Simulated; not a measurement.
# C2H7AlSSi: results and run times by method

C2H7AlSSi (SMILES C=C[SiH2][S][AlH2]) has 12 atoms, and is taken here as neutral and with spin multiplicity 1. A run at the CCSD(T)/def2-TZVPP level (286 basis functions) finished in 2.9 min, on 4 threads of an Arm Neoverse V1.

Neighbour distances include: Si–S 2.14 Å, Al–S 2.18 Å, Si–C 1.86 Å, C–C 1.33 Å. Single points, computed with an electronic-structure code. Each run used 4 threads of an Arm Neoverse V1.

| Method | Basis | Energy (hartree) | Correlation energy (hartree) | HOMO–LUMO gap (eV) | Dipole (D) | Wall time | Notes |
| --- | --- | --- | --- | --- | --- | --- | --- |
| PBE-D4 | def2-TZVPP (286 functions) | −1010.06345 | – | 4.38 | 1.30 | 3.4 s | also forces |
| r²SCAN-D4 | def2-TZVPP (286 functions) | −1010.50163 | – | 4.94 | 1.36 | 6.5 s | also forces |
| PBE0-D4 | def2-TZVPP (286 functions) | −1010.16202 | – | 6.27 | – | 4.4 s |  |
| ωB97M-V | def2-TZVPP (286 functions) | −1010.52331 | – | 10.04 | 1.35 | 16 s | also forces |
| ωB97X-V | def2-TZVPP (286 functions) | −1010.46239 | – | 10.45 | – | 11 s |  |
| B2PLYP | def2-TZVPP (286 functions) | −1010.18885 | – | – | – | 8.0 s | 17 frozen orbitals |
| MP2 | def2-QZVPP (534 functions) | −1009.08282 | −0.75474 | – | – | 30 s | 17 frozen orbitals |
| CCSD(T) | def2-TZVPP (286 functions) | −1009.09688 | −0.79943 | – | – | 2.9 min | 17 frozen orbitals |

On like hardware and at like settings, r²SCAN-D4/def2-TZVPP took about 1.9 times as long as PBE-D4/def2-TZVPP, and ωB97M-V/def2-TZVPP about 4.6 times. No ratio to PBE-D4/def2-TZVPP is drawn for the other higher levels, since the runs differ in settings.

The CCSD(T)/def2-TZVPP run was launched with `dft run in.yaml --threads 4 --pin off --events-out ev --progress --plain --max-ram 10444MiB`.

Times are wall-clock times, each measured once on a shared host, where other jobs can slow it. The program was a development build of December 2026, and later builds may differ in speed. Unless noted, its times include a search for a lower state from other starts. The results hold for the settings shown, and need not be converged.
